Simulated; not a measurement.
# How long does CCSD(T) take for AlH2S2Br?

AlH2S2Br has 6 atoms, and is taken here with a charge of +1 and with spin multiplicity 2. A run at the CCSD(T)/cc-pVDZ level (91 basis functions) finished in 1.9 min, on 1 thread of an Arm Neoverse V1.

Neighbour distances: Al–Br 2.24 Å, Al–S 2.17 Å, S–H 1.34 Å. Single points, computed with an electronic-structure code. Settings: unrestricted. Each run used 1 thread of an Arm Neoverse V1.

| Method | Basis | Energy (hartree) | Correlation energy (hartree) | Wall time | Notes |
| --- | --- | --- | --- | --- | --- |
| PBE | cc-pVDZ (91 functions) | −3613.08712 | – | 70 s |  |
| SVWN5 | cc-pVDZ (91 functions) | −3606.60879 | – | 31 s |  |
| r²SCAN | cc-pVDZ (91 functions) | −3613.85765 | – | 2.9 min |  |
| HF | cc-pVDZ (91 functions) | −3610.36140 | – | 26 s |  |
| B3LYP | 6-31G* (96 functions) | −3613.69438 | – | 83 s |  |
| MP2 | cc-pVDZ (91 functions) | −3610.78361 | −0.42221 | 32 s | 24 frozen orbitals |
| CCSD(T) | cc-pVDZ (91 functions) | −3610.84884 | −0.48744 | 1.9 min | 24 frozen orbitals |

No ratio to PBE/cc-pVDZ is drawn for the higher levels, because of different settings or searches for a lower state. MP2/cc-pVDZ gives 87 % of the correlation energy of CCSD(T)/cc-pVDZ.

The CCSD(T)/cc-pVDZ run was launched with `dft run in.yaml --threads 1 --pin off --max-ram 2610MiB --events-out events.jsonl --progress --plain --runs-dir runs`.

Each time is the wall time of a single run on a shared host, where other jobs can slow it. The program was a development build of December 2026, and later builds may differ in speed. Unless noted, its times include a search for a lower state from other starts. Results belong to these settings; their convergence is not shown here.
